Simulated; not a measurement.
The cost of calculations on C3H5ClN2Si

C3H5ClN2Si (SMILES [SiH3]c1c[nH]nc1Cl) has 12 atoms, and is taken here as neutral and with spin multiplicity 1. A run at the CCSD(T)/def2-SVP level (131 basis functions) took 30 s, on 2 threads of an Arm Neoverse V2.

Neighbour distances include: C–Cl 1.73 Å, Si–C 1.86 Å, N–N 1.34 Å, C–N 1.32 to 1.36 Å. Single points, run with an electronic-structure code. Each one ran with 2 threads of an Arm Neoverse V2.

Method   Basis                       Energy (hartree)  Correlation energy (hartree)  Wall time  Notes
MP2      def2-TZVPP (309 functions)  −975.10984        −1.19136                      14 s       15 frozen orbitals
CCSD(T)  def2-SVP (131 functions)    −974.44200        −1.03898                      30 s       15 frozen orbitals

No ratio is drawn from the two times, since the runs differ in settings.

Another geometry was used too. Neighbour distances include: C–Cl 1.70 Å, Si–C 1.87 Å, N–N 1.33 Å, C–N 1.32 to 1.35 Å. Single point, computed with an electronic-structure code. Settings: def2-SVP (131 functions); no search from other starts. r²SCAN-D4 took 3.3 s on 2 threads of an Arm Neoverse V2. Result: energy −975.91755 hartree, HOMO–LUMO gap 5.64 eV.

The CCSD(T)/def2-SVP run was launched with:
    dft run input.yaml --threads 2 --pin off --max-ram 5220MiB --events-out events.jsonl --progress --plain --runs-dir runs

Each time is the wall time of a single run on a shared host, where other jobs can slow it. The times of the program are those of a development build of December 2026. Unless noted, its times include a search for a lower state from other starts. Results belong to these settings; their convergence is not shown here.
